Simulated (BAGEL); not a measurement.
# How long does B3LYP take for CH4AlS?

CH4AlS has 7 atoms, and is taken here with a charge of −1 and with spin multiplicity 1. A run at the B3LYP/6-311+G** level (106 basis functions) finished in 11 s in BAGEL, on 1 thread of an Arm Neoverse V2.

Neighbour distances: Al–S 2.21 Å, Al–C 1.96 Å, S–H 1.34 Å, C–H 1.09 to 1.10 Å. Single points, run with BAGEL 1.2.2. Settings: 6-311+G** (106 functions); density fitting with qzvpp-jkfit. Each run used 1 thread of an Arm Neoverse V2.

| Method | Energy (hartree) | HOMO–LUMO gap (eV) | Wall time |
| --- | --- | --- | --- |
| HF | −679.69117 | 5.57 | 1.7 s |
| B3LYP | −681.25198 | 2.55 | 11 s |
| PBE0 | −680.89957 | 2.76 | 11 s |

No ratio to HF is drawn for B3LYP or PBE0, because of a very short run. The highest filled level lies above zero in at least one run, where the extra charge is then held only by the finite basis.

The B3LYP run was launched with `BAGEL_NUM_THREADS=1 BAGEL input.json > input.out`.

Times are wall-clock times, each measured once on a host shared with other jobs, which makes it rough. The results hold for the settings shown, and need not be converged.
